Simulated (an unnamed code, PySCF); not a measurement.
# How long does CCSD(T) take for C4H7FO2?

C4H7FO2 (SMILES COC(=O)CCF) has 14 atoms, and is taken here as neutral and with spin multiplicity 1. A run at the CCSD(T)/def2-SVP level (133 basis functions) finished in 26 s in the unnamed code, on 4 threads of an Arm Neoverse V1.

Neighbour distances: C–F 1.37 Å, C–O 1.20 to 1.42 Å, C–C 1.52 Å, C–H 1.09 to 1.10 Å. NMR calculations, run with PySCF 2.14.0 (with in-house routines). Settings: density fitting. Each one ran with 1 thread of an Intel Xeon Platinum 8259CL (Cascade Lake).
- PBE (6-31G*, 112 functions): mean C shielding 110.5 ppm, mean H shielding 28.50 ppm, HOMO–LUMO gap 5.43 eV
- B3LYP (pcSseg-1, 154 functions; continuum solvent, benzene): mean C shielding 90.6 ppm, mean H shielding 27.84 ppm, HOMO–LUMO gap 7.78 eV

Another geometry was used too. Neighbour distances: C–F 1.38 Å, C–O 1.21 to 1.43 Å, C–C 1.51 to 1.52 Å, C–H 1.10 Å. Single points, computed with the unnamed code. Each run used 4 threads of an Arm Neoverse V1.
- MP2 (def2-TZVPP, 315 functions; 7 frozen orbitals): 6.9 s; energy −406.26688 hartree, correlation energy −1.37728 hartree
- CCSD(T) (def2-SVP, 133 functions; 7 frozen orbitals): 26 s; energy −405.58318 hartree, correlation energy −1.17436 hartree

No cost ratio is given, since the runs differ in settings.

Another geometry was used too. Neighbour distances: C–F 1.37 Å, C–O 1.20 to 1.42 Å, C–C 1.51 to 1.52 Å, C–H 1.09 Å. Single point, run with the unnamed code. Settings: def2-SVP (133 functions); no search from other starts. r²SCAN-D4 took 1.6 s on 4 threads of an Arm Neoverse V1. Result: energy −406.41556 hartree.

The CCSD(T)/def2-SVP run was launched with `dft run input.yaml --threads 4 --pin off --max-ram 7830MiB --events-out events.jsonl --progress --plain --runs-dir runs`.

Each time is the wall time of a single run on a host shared with other jobs, which makes it rough. The unnamed code was a development build of December 2026, and later builds may differ in speed. Unless noted, its times include a search for a lower state from other starts. The results hold for the settings shown, and need not be converged.
